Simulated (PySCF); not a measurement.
# The cost of calculations on C8H18BN

C8H18BN (SMILES C=C(C)C1[BH2-][N+](C)(C)CC1) has 28 atoms, and is taken here as neutral and with spin multiplicity 1. An NMR calculation at the PBE0/pcSseg-1 level (260 basis functions) finished in 2.2 min in PySCF, on 1 thread of an Intel Xeon at 2.7 GHz.

Neighbour distances include: C–N 1.47 to 1.49 Å, C–C 1.34 to 1.54 Å, B–N 1.65 Å, B–C 1.66 Å. NMR calculations, run with PySCF 2.14.0 (with in-house routines). Settings: pcSseg-1 (260 functions); density fitting. Each one ran with 1 thread of an Intel Xeon at 2.7 GHz.
- PBE0 (continuum solvent, dimethylsulfoxide): 2.2 min; mean C shielding 119.0 ppm, mean H shielding 28.79 ppm, HOMO–LUMO gap 7.33 eV
- WP04: 2.0 min; mean C shielding 106.4 ppm, mean H shielding 29.29 ppm, HOMO–LUMO gap 6.35 eV

No ratio is drawn from the two times, since the runs differ in settings.

Times are wall-clock times, each measured once on a host shared with other jobs, which makes it rough. The results hold for the settings shown, and need not be converged.
